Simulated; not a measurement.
# How long does r²SCAN take for BaZn2Se3?

The system is a crystal of composition BaZn2Se3. A run at the r²SCAN level (6 atoms, 12×12×4 k mesh) finished in 32 s, on 2 threads of an Arm Neoverse V2. Every run below took under a minute.

Cell: 6 atoms, space group P-3m1, edges of 4.051, 4.051 and 10.052 Å, angles of 90°, 90° and 120°, 23.81 Å³ per atom. Single points with forces, stress and bands on a path, computed with an electronic-structure code. Settings: a 12×12×4 k mesh; no spin polarisation. Hardware for each run: 2 threads of an Arm Neoverse V2.

| Method | Basis | Gap (eV) | Pressure (GPa) | Largest force (eV/Å) | Wall time |
| --- | --- | --- | --- | --- | --- |
| PBE | PAW, 420 eV | 0.50 | 1.2 | 0.051 | 16 s |
| r²SCAN | PAW, 500 eV | 0.90 | 0.0 | 0.002 | 32 s |

No cost ratio is given, since the runs differ in settings.

The r²SCAN run was launched with `dft run input.yaml --threads 2 --pin off --max-ram 3686MiB --backend cpu --events-out ev --progress --plain --runs-dir out`.

Each time is the wall time of a single run on a shared host, where other jobs can slow it. The times of the program are those of a development build of December 2026. Gaps are read on the k mesh, which can miss the band edges. Results belong to these settings; their convergence is not shown here.
